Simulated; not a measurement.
# Timings for C2H9BN: PBE, PBE0 and more

C2H9BN has 13 atoms, and is taken here with a charge of −1 and with spin multiplicity 3, which need not be its ground state. A run at the PBE0-D4/def2-TZVPD level (229 basis functions) finished in 16 s, on 4 threads of an Arm Neoverse V2.

Neighbour distances: C–N 1.43 Å, B–N 1.55 Å, C–H 1.10 to 1.12 Å, B–H 1.25 to 1.27 Å. Single points, computed with an electronic-structure code. Settings: def2-TZVPD (229 functions); unrestricted; no search from other starts. Each run used 4 threads of an Arm Neoverse V2.

| Method | Energy (hartree) | Wall time | Notes |
| --- | --- | --- | --- |
| PBE-D4 | −160.96891 | 15 s | started from an earlier run |
| r²SCAN-D4 | −161.08565 | 25 s | started from an earlier run |
| PBE0-D4 | −160.98728 | 16 s |  |

No ratio to PBE-D4 is drawn for r²SCAN-D4 or PBE0-D4, because of different settings or a start from an earlier run. The highest filled level lies above zero in at least one run, where the extra charge is then held only by the finite basis.

The PBE0-D4 run was launched with `dft run in.yaml --threads 4 --pin off --events-out ev --progress --plain --max-ram 3916MiB`.

Each time is the wall time of a single run on a shared host, where other jobs can slow it. The program was a development build of December 2026, and later builds may differ in speed. Results belong to these settings; their convergence is not shown here.
